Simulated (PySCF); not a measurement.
# How long does PBE0 take for C12H14?

C12H14 (SMILES c1cc2c(c(C3CCCC3)c1)C2) has 26 atoms, and is taken here as neutral and with spin multiplicity 1. An NMR calculation at the PBE0/pcSseg-1 level (274 basis functions) finished in 59 s in PySCF, on 2 threads of an Intel Xeon Platinum 8259CL (Cascade Lake). Every run below took under five minutes.

Neighbour distances: C–C 1.35 to 1.55 Å, C–H 1.09 to 1.10 Å. NMR calculations, run with PySCF 2.14.0 (with in-house routines). Settings: pcSseg-1 (274 functions); density fitting. Hardware for each run: 2 threads of an Intel Xeon Platinum 8259CL (Cascade Lake).
- PBE0 (also field gradients): 59 s; mean C shielding 101.6 ppm, mean H shielding 28.09 ppm, HOMO–LUMO gap 6.50 eV
- WP04: 63 s; mean C shielding 88.6 ppm, mean H shielding 28.51 ppm, HOMO–LUMO gap 5.57 eV

No ratio is drawn from the two times, since the runs differ in settings.

Each time is the wall time of a single run on a shared host, where other jobs can slow it. Results belong to these settings; their convergence is not shown here.
